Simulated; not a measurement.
What LDA and CCSD(T) cost for C2H7FGe

C2H7FGe (SMILES FC[CH2][GeH3]) has 11 atoms, and is taken here as neutral and with spin multiplicity 1. A run at the CCSD(T)/def2-TZVPP level (239 basis functions) finished in 2.0 min, on 4 threads of an AMD EPYC 7B13 (Zen 3). Every run below took under five minutes.

Neighbour distances include: Ge–C 1.97 Å, C–F 1.39 Å, C–C 1.51 Å, Ge–H 1.53 to 1.54 Å. Single points, computed with an electronic-structure code. Each run used 4 threads of an AMD EPYC 7B13 (Zen 3).

Method      Basis                       Energy (hartree)  Correlation energy (hartree)  HOMO–LUMO gap (eV)  Dipole (D)  Wall time  Notes
LDA         def2-TZVPP (239 functions)  −2252.75901       –                             7.23                –           1.1 s
BLYP-D4     def2-TZVPP (239 functions)  −2257.33866       –                             7.28                –           1.6 s
B97M-V      def2-TZVPP (239 functions)  −2256.91071       –                             7.88                –           6.5 s
r²SCAN-D4   def2-TZVPP (239 functions)  −2257.23049       –                             8.17                1.92        3.5 s      also forces
HSE06-D4    def2-TZVPP (239 functions)  −2256.86924       –                             8.69                –           2.7 s
PBE0-D4     def2-TZVPP (239 functions)  −2256.87864       –                             9.46                –           2.4 s
r²SCAN0-D4  def2-TZVPP (239 functions)  −2257.19295       –                             9.99                –           3.7 s
PBE-QIDH    def2-TZVPP (239 functions)  −2256.52521       –                             –                   –           4.2 s      12 frozen orbitals
MP2         def2-QZVPP (470 functions)  −2255.90366       −1.17516                      –                   –           18 s       12 frozen orbitals
RPA@PBE     def2-TZVPP (239 functions)  −2256.01880       −1.40201                      –                   –           4.1 s      12 frozen orbitals
CCSD(T)     def2-TZVPP (239 functions)  −2255.60923       −0.93094                      –                   –           2.0 min    12 frozen orbitals

With matching settings and hardware, PBE-QIDH/def2-TZVPP took about 4.0 times as long as LDA/def2-TZVPP, RPA@PBE/def2-TZVPP about 3.8 times and CCSD(T)/def2-TZVPP about 110 times. No ratio to LDA/def2-TZVPP is drawn for r²SCAN-D4/def2-TZVPP or MP2/def2-QZVPP, since the runs differ in settings.

The CCSD(T)/def2-TZVPP run was launched with:
    dft run in.yaml --threads 4 --pin off --events-out ev --progress --plain --max-ram 10444MiB

Each time is the wall time of a single run on a shared host, where other jobs can slow it. The program was a development build of December 2026, and later builds may differ in speed. Unless noted, its times include a search for a lower state from other starts. The results hold for the settings shown, and need not be converged.
